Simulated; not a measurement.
# The cost of calculations on SnSiH4OClF

SnSiH4OClF (SMILES [OH][SnH2][SiH](F)Cl) has 9 atoms, and is taken here as neutral and with spin multiplicity 1. A run at the CCSD(T)/def2-TZVPP level (252 basis functions) finished in 5.4 min, on 4 threads of an Arm Neoverse V1. Every run below took under ten minutes.

Neighbour distances include: Sn–Si 2.58 Å, Sn–O 1.97 Å, Si–Cl 2.05 Å, Si–F 1.60 Å. Single points, run with an electronic-structure code. Settings: core potential. Each run used 4 threads of an Arm Neoverse V1.

| Method | Basis | Energy (hartree) | Correlation energy (hartree) | HOMO–LUMO gap (eV) | Dipole (D) | Wall time | Notes |
| --- | --- | --- | --- | --- | --- | --- | --- |
| LDA | def2-TZVPP (252 functions) | −1137.51691 | – | 4.36 | – | 1.6 s |  |
| revPBE-D4 | def2-TZVPP (252 functions) | −1141.55041 | – | 4.53 | – | 2.6 s |  |
| B97M-V | def2-TZVPP (252 functions) | −1141.44579 | – | 5.01 | – | 12 s |  |
| r²SCAN-D4 | def2-TZVPP (252 functions) | −1141.64384 | – | 5.05 | 0.58 | 7.0 s | also forces |
| CAM-B3LYP-D4 | def2-TZVPP (252 functions) | −1141.66017 | – | 8.82 | – | 4.7 s |  |
| HSE06-D4 | def2-TZVPP (252 functions) | −1141.23199 | – | 5.81 | – | 4.6 s |  |
| PBE0-D4 | def2-TZVPP (252 functions) | −1141.25585 | – | 6.58 | – | 4.4 s |  |
| B2PLYP | def2-TZVPP (252 functions) | −1141.13288 | – | – | – | 7.5 s | 16 frozen orbitals |
| MP2 | def2-QZVPP (456 functions) | −1140.09266 | −1.41546 | – | – | 24 s | 16 frozen orbitals |
| RPA@PBE | def2-TZVPP (252 functions) | −1140.30927 | −1.74417 | – | – | 7.5 s | 16 frozen orbitals |
| CCSD(T) | def2-TZVPP (252 functions) | −1139.84153 | −1.19720 | – | – | 5.4 min | 16 frozen orbitals |

With matching settings and hardware, B2PLYP/def2-TZVPP took about 4.8 times as long as LDA/def2-TZVPP, RPA@PBE/def2-TZVPP about 4.8 times and CCSD(T)/def2-TZVPP about 210 times. No ratio to LDA/def2-TZVPP is drawn for r²SCAN-D4/def2-TZVPP or MP2/def2-QZVPP, since the runs differ in settings.

The CCSD(T)/def2-TZVPP run was launched with `dft run in.yaml --threads 4 --pin off --events-out ev --progress --plain --max-ram 10444MiB`.

Each time is the wall time of a single run on a host shared with other jobs, which makes it rough. The times of the program are those of a development build of December 2026. Unless noted, its times include a search for a lower state from other starts. The results hold for the settings shown, and need not be converged.
